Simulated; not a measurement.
# Timings for CH9AlOSi2: PBE, CCSD(T) and more

CH9AlOSi2 (SMILES [AlH2][O]C[SiH2][SiH3]) has 14 atoms, and is taken here as neutral and with spin multiplicity 1. A run at the CCSD(T)/def2-TZVPP level (314 basis functions) took 17 min, on 4 threads of an Arm Neoverse V2.

Neighbour distances include: Si–Si 2.34 Å, Al–O 1.69 Å, Si–C 1.90 Å, C–O 1.41 Å. Single points, run with an electronic-structure code. Hardware for each run: 4 threads of an Arm Neoverse V2.

| Method | Basis | Energy (hartree) | Correlation energy (hartree) | HOMO–LUMO gap (eV) | Dipole (D) | Wall time | Notes |
| --- | --- | --- | --- | --- | --- | --- | --- |
| PBE-D4 | def2-TZVPP (314 functions) | −939.66516 | – | 4.41 | 0.79 | 3.4 s | also forces |
| r²SCAN-D4 | def2-TZVPP (314 functions) | −940.10020 | – | 5.00 | 0.80 | 7.0 s | also forces |
| B3LYP-D4 | def2-TZVPP (314 functions) | −940.34038 | – | 6.01 | 0.81 | 7.5 s | also forces |
| PBE0-D4 | def2-TZVPP (314 functions) | −939.75693 | – | 6.42 | – | 4.9 s |  |
| ωB97X-V | def2-TZVPP (314 functions) | −940.07883 | – | 10.64 | – | 12 s |  |
| B2PLYP | def2-TZVPP (314 functions) | −939.79264 | – | – | – | 8.5 s | 17 frozen orbitals |
| MP2 | def2-QZVPP (594 functions) | −938.68029 | −0.79853 | – | – | 37 s | 17 frozen orbitals |
| CCSD(T) | def2-TZVPP (314 functions) | −938.69263 | −0.84186 | – | – | 17 min | 17 frozen orbitals |

With matching settings and hardware, r²SCAN-D4/def2-TZVPP took about 2.1 times as long as PBE-D4/def2-TZVPP, and B3LYP-D4/def2-TZVPP about 2.2 times. No ratio to PBE-D4/def2-TZVPP is drawn for the other higher levels, since the runs differ in settings.

The CCSD(T)/def2-TZVPP run was launched with `dft run in.yaml --threads 4 --pin off --events-out ev --progress --plain --max-ram 10444MiB`.

Each time is the wall time of a single run on a shared host, where other jobs can slow it. The program was a development build of December 2026, and later builds may differ in speed. Unless noted, its times include a search for a lower state from other starts. The results hold for the settings shown, and need not be converged.
